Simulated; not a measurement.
The cost of calculations on C5H3BF2O

C5H3BF2O (SMILES O=CC#CC=CB(F)F) has 12 atoms, and is taken here as neutral and with spin multiplicity 1. A run at the r²SCAN-D4/def2-SVP level (141 basis functions) finished in 1.8 s, on 4 threads of an Arm Neoverse V1. Every run below took under ten seconds.

Neighbour distances include: C–O 1.20 Å, B–F 1.32 Å, C–C 1.21 to 1.43 Å, B–C 1.55 Å. Single points, run with an electronic-structure code. Hardware for each run: 4 threads of an Arm Neoverse V1.

Method     Basis                     Energy (hartree)  Wall time  Notes
r²SCAN-D4  def2-SVP (141 functions)  −491.50496        1.8 s      no search from other starts
HF         STO-3G (48 functions)     −483.04239        0.20 s

No ratio is drawn from the two times, since the runs differ in settings.

The r²SCAN-D4/def2-SVP run was launched with:
    dft run input.yaml --threads 4 --pin off --max-ram 7830MiB --events-out events.jsonl --progress --plain --runs-dir runs

Times are wall-clock times, each measured once on a shared host, where other jobs can slow it. The program was a development build of December 2026, and later builds may differ in speed. Unless noted, its times include a search for a lower state from other starts. The results hold for the settings shown, and need not be converged.
